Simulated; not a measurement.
# What PBE and RPA@PBE cost for PHO

PHO (SMILES O=P) has 3 atoms, and is taken here as neutral and with spin multiplicity 1. A run at the RPA@PBE/def2-TZVPP level (87 basis functions) finished in 1.4 s, on 2 threads of an AMD EPYC 7R13 (Zen 3). Every run below took under a minute.

Neighbour distances at the start: P–O 1.48 Å, P–H 1.47 Å. Geometry optimisations, run with an electronic-structure code.

| Method | Basis | Energy (hartree) | Correlation energy (hartree) | Dipole (D) | Wall time | Hardware | Notes |
| --- | --- | --- | --- | --- | --- | --- | --- |
| PBE-D4 | def2-TZVPP (87 functions) | −416.96362 | – | 2.16 | 3.8 s | 2 threads, Arm Neoverse V1 |  |
| r²SCAN-D4 | def2-TZVPP (87 functions) | −417.12974 | – | 2.20 | 6.0 s | 2 threads, Arm Neoverse V1 |  |
| B3LYP-D4 | def2-TZVPP (87 functions) | −417.21865 | – | 2.37 | 3.7 s | 2 threads, Arm Neoverse V1 |  |
| B2PLYP | def2-TZVPP (87 functions) | −417.02926 | – | – | 11 s | 2 threads, Arm Neoverse V1 | 6 frozen orbitals |
| MP2 | def2-TZVPP (87 functions) | −416.58153 | −0.38214 | – | 23 s | 1 thread, Intel Xeon at 2.5 GHz (Skylake/Cascade Lake) | 6 frozen orbitals |
| CCSD(T) | cc-pV(T+d)Z | −416.61533 | −0.41294 | – | 47 s | 2 threads, Intel Xeon at 2.5 GHz (Skylake/Cascade Lake) | 6 frozen orbitals |

No ratio to PBE-D4/def2-TZVPP is drawn for the higher levels, because of different hardware or settings or possibly different numbers of steps.

Neighbour distances: P–O 1.48 Å, P–H 1.47 Å. Single points, computed with an electronic-structure code. Settings: def2-TZVPP (87 functions). Each one ran with 2 threads of an AMD EPYC 7R13 (Zen 3).

| Method | Energy (hartree) | Correlation energy (hartree) | HOMO–LUMO gap (eV) | Wall time | Notes |
| --- | --- | --- | --- | --- | --- |
| LDA | −415.39320 | – | 1.85 | 0.41 s |  |
| RPA@PBE | −416.78272 | −0.61163 | – | 1.4 s | 6 frozen orbitals |

No ratio is drawn from the two times, because of a very short run.

The RPA@PBE/def2-TZVPP run was launched with `dft run in.yaml --threads 2 --pin off --events-out ev --progress --plain --max-ram 32768MiB --backend cpu`.

Times are wall-clock times, each measured once on a shared host, where other jobs can slow it. The program was a development build of December 2026, and later builds may differ in speed. Unless noted, its times include a search for a lower state from other starts. The results hold for the settings shown, and need not be converged.
